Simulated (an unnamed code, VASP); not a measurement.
# Cd6: results and run times by method

The system is a slab of composition Cd6. A run at the r²SCAN level (6 atoms, 13×13×1 k mesh) finished in 52 s in the unnamed code, on 2 threads of an Intel Xeon at 2.6 GHz (Ice Lake).

Starting cell: 6 atoms, edges of 2.980, 2.980 and 30.051 Å, angles of 90°, 90° and 60°. Relaxation of the atoms, run with VASP 6.6.1. Settings: plane waves to 450 eV with PAW (Cd); a 13×13×1 k mesh; no spin polarisation; PBEsol. Result: no gap.

Another structure of this composition: 6 atoms, edges of 2.965, 2.965 and 30.465 Å, angles of 90°, 90° and 60°. Single point with forces, run with the unnamed code. Settings: plane waves to 500 eV with PAW (an earlier set); a 13×13×1 k mesh; no spin polarisation. r²SCAN took 52 s on 2 threads of an Intel Xeon at 2.6 GHz (Ice Lake). Result: no gap, largest force 0.109 eV/Å.

The r²SCAN run was launched with `dft run input.yaml --threads 2 --pin off --max-ram 4096MiB --backend cpu --events-out ev --progress --plain --runs-dir out`.

Each time is the wall time of a single run on a host shared with other jobs, which makes it rough. The unnamed code was a development build of December 2026, and later builds may differ in speed. The results hold for the settings shown, and need not be converged.
